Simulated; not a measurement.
# C2H6Al2: results and run times by method

C2H6Al2 (SMILES C=[CH][AlH][AlH2]) has 10 atoms, and is taken here as neutral and with spin multiplicity 1. A run at the r²SCAN-D4/def2-SVP level (94 basis functions) needed 5.4 s, on 1 thread of an AMD EPYC (Zen 3). Every run below took under ten seconds.

Neighbour distances include: Al–Al 2.54 Å, Al–C 2.00 Å, C–C 1.34 Å, Al–H 1.58 to 1.59 Å. Single points, run with an electronic-structure code. Each one ran with 1 thread of an AMD EPYC (Zen 3).
- r²SCAN-D4 (def2-SVP, 94 functions; no search from other starts): 5.4 s; energy −564.27802 hartree
- HF (STO-3G, 34 functions): 0.56 s; energy −556.22367 hartree

No ratio is drawn from the two times, since the runs differ in settings.

The r²SCAN-D4/def2-SVP run was launched with `dft run input.yaml --threads 1 --pin off --max-ram 2610MiB --events-out events.jsonl --progress --plain --runs-dir runs`.

Times are wall-clock times, each measured once on a shared host, where other jobs can slow it. The program was a development build of December 2026, and later builds may differ in speed. Unless noted, its times include a search for a lower state from other starts. Results belong to these settings; their convergence is not shown here.
